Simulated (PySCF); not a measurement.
The cost of calculations on C3LuN3S3

C3LuN3S3 has 10 atoms, and is taken here as neutral and with spin multiplicity 1. A run at the PBE0 level (171 basis functions) took 15 s in PySCF, on 4 threads of an Intel Xeon 6975P-C (Granite Rapids), building on an earlier run. Every run below took under a minute.

Neighbour distances: Lu–N 2.14 Å, C–S 1.58 Å, C–N 1.21 Å. Single points with forces, computed with PySCF 2.14.0. Settings: Lu lcecp-1-SVP with ECP60, N def2-SVP, C def2-SVP, S def2-SVP (171 functions); density fitting; 14 f electrons in the core, outside the multiplicity; started from an earlier run. Each run used 4 threads of an Intel Xeon 6975P-C (Granite Rapids).

Method     Energy (hartree)  HOMO–LUMO gap (eV)  Wall time
HF         −1508.70585       9.34                7.5 s
CAM-B3LYP  −1512.59691       6.28                20 s
PBE0       −1511.99448       4.41                15 s
ωB97X      −1512.64126       8.50                21 s

No ratio to HF is drawn for CAM-B3LYP, PBE0 or ωB97X, because of a start from an earlier run.

The PBE0 run was launched with:
    OMP_NUM_THREADS=4 python run.py

Times are wall-clock times, each measured once on a host shared with other jobs, which makes it rough. The results hold for the settings shown, and need not be converged.
